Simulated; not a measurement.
The cost of calculations on ZnGeSiH3

ZnGeSiH3 (SMILES [SiH]=[GeH][ZnH]) has 6 atoms, and is taken here as neutral and with spin multiplicity 2. A run at the r²SCAN-D4/def2-SVP level (96 basis functions) finished in 5.1 s, on 2 threads of an AMD EPYC 7R43 (Zen 3). Every run below took under a minute.

Neighbour distances include: Zn–Ge 2.37 Å, Ge–Si 2.32 Å, Ge–H 1.62 Å, Zn–H 1.59 Å. Single points, computed with an electronic-structure code. Settings: unrestricted. Hardware for each run: 2 threads of an AMD EPYC 7R43 (Zen 3).

Method     Basis                    Energy (hartree)  Wall time  Notes
r²SCAN-D4  def2-SVP (96 functions)  −4146.94080       5.1 s      no search from other starts
HF         STO-3G (48 functions)    −4096.45737       26 s

No cost ratio is given, since the runs differ in settings. ⟨S²⟩ of the unrestricted determinant reaches 2.82, against 0.75 for a pure spin state.

The r²SCAN-D4/def2-SVP run was launched with:
    dft run input.yaml --threads 2 --pin off --max-ram 4350MiB --events-out events.jsonl --progress --plain --runs-dir runs

Each time is the wall time of a single run on a shared host, where other jobs can slow it. The times of the program are those of a development build of December 2026. Unless noted, its times include a search for a lower state from other starts. The results hold for the settings shown, and need not be converged.
